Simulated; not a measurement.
# C4H12OSi: results and run times by method

C4H12OSi (SMILES COC[SiH](C)C) has 18 atoms, and is taken here as neutral and with spin multiplicity 1. A run at the CCSD(T)/def2-SVP level (148 basis functions) took 17 s, on 2 threads of an Intel Xeon 6975P-C (Granite Rapids). Every run below took under a minute.

Neighbour distances: Si–C 1.89 to 1.91 Å, C–O 1.41 to 1.42 Å, Si–H 1.51 Å, C–H 1.11 to 1.12 Å. Single points, computed with an electronic-structure code. Each run used 2 threads of an Intel Xeon 6975P-C (Granite Rapids).
- MP2 (def2-TZVPP, 365 functions; 10 frozen orbitals): 12 s; energy −523.42884 hartree, correlation energy −1.07320 hartree
- CCSD(T) (def2-SVP, 148 functions; 10 frozen orbitals): 17 s; energy −522.95847 hartree, correlation energy −0.97059 hartree

No cost ratio is given, since the runs differ in settings.

Another geometry was used too. Neighbour distances: Si–C 1.90 to 1.91 Å, C–O 1.40 to 1.42 Å, Si–H 1.48 Å, C–H 1.09 to 1.10 Å. Single point, computed with an electronic-structure code. Settings: def2-SVP (148 functions); no search from other starts. r²SCAN-D4 took 1.8 s on 2 threads of an Intel Xeon 6975P-C (Granite Rapids). Result: energy −523.93074 hartree, HOMO–LUMO gap 7.29 eV.

The CCSD(T)/def2-SVP run was launched with `dft run input.yaml --threads 2 --pin off --max-ram 5220MiB --events-out events.jsonl --progress --plain --runs-dir runs`.

Each time is the wall time of a single run on a shared host, where other jobs can slow it. The times of the program are those of a development build of December 2026. Unless noted, its times include a search for a lower state from other starts. The results hold for the settings shown, and need not be converged.
